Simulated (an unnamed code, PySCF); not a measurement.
What r²SCAN cost for C5H10NO

C5H10NO (SMILES CC#[N+]CCOC) has 17 atoms, and is taken here with a charge of +1 and with spin multiplicity 1.

Neighbour distances: C–O 1.39 to 1.42 Å, C–N 1.15 to 1.38 Å, C–C 1.40 to 1.56 Å, C–H 1.09 to 1.10 Å. Single points, computed with the unnamed code. Each one ran with 4 threads of an Arm Neoverse V1.

Method     Basis                     Energy (hartree)  Wall time  Notes
r²SCAN-D4  def2-SVP (148 functions)  −325.79381        1.8 s      no search from other starts
HF         STO-3G (45 functions)     −320.21209        0.18 s

No cost ratio is given, since the runs differ in settings.

Another geometry was used too. Neighbour distances: C–O 1.40 to 1.42 Å, C–N 1.15 to 1.38 Å, C–C 1.40 to 1.54 Å, C–H 1.09 to 1.10 Å. NMR calculation with field gradients and fields on a grid, computed with PySCF 2.14.0 (with in-house routines). Settings: pcSseg-1 (169 functions); density fitting; PBE0. Result: mean C shielding 127.4 ppm, mean H shielding 27.93 ppm, HOMO–LUMO gap 5.72 eV.

The r²SCAN-D4/def2-SVP run was launched with:
    dft run input.yaml --threads 4 --pin off --max-ram 7830MiB --events-out events.jsonl --progress --plain --runs-dir runs

Each time is the wall time of a single run on a host shared with other jobs, which makes it rough. The times of the unnamed code are those of a development build of December 2026. Unless noted, its times include a search for a lower state from other starts. The results hold for the settings shown, and need not be converged.
